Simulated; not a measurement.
How long does B3LYP take for Y17O24?

The system is a supercell of composition Y17O24 with a charge of +1 per cell. A run at the B3LYP level (41 atoms, 1×1×1 shifted k mesh) needed 98 s, on 8 threads of an Arm Neoverse V1, building on an earlier run. Every run below took under five minutes.

Cell: 41 atoms, edges of 9.229 Å, angles of 109.5°, 14.76 Å³ per atom. Single points with forces, computed with an electronic-structure code. Settings: plane waves to 420 eV with PAW (an earlier set); a 1×1×1 shifted k mesh; no spin polarisation. Each run used 8 threads of an Arm Neoverse V1.

Method  Gap (eV)  Largest force (eV/Å)  Wall time  Notes
PBE     0.07      8.404                 6.4 s
B3LYP   1.46      8.772                 98 s       started from an earlier run

No ratio is drawn from the two times, since the runs differ in settings. From PBE to B3LYP the gap goes from 0.07 to 1.46 eV. The forces show that the atoms are well away from equilibrium.

The B3LYP run was launched with:
    dft run input.yaml --threads 8 --pin off --max-ram 18841MiB --backend cpu --events-out ev --progress --plain --runs-dir out

Times are wall-clock times, each measured once on a host shared with other jobs, which makes it rough. The program was a development build of December 2026, and later builds may differ in speed. Gaps lie between the cell's highest filled and lowest empty level on the k mesh. The 1×1×1 mesh is coarse, and a denser one would cost more. The results hold for the settings shown, and need not be converged.
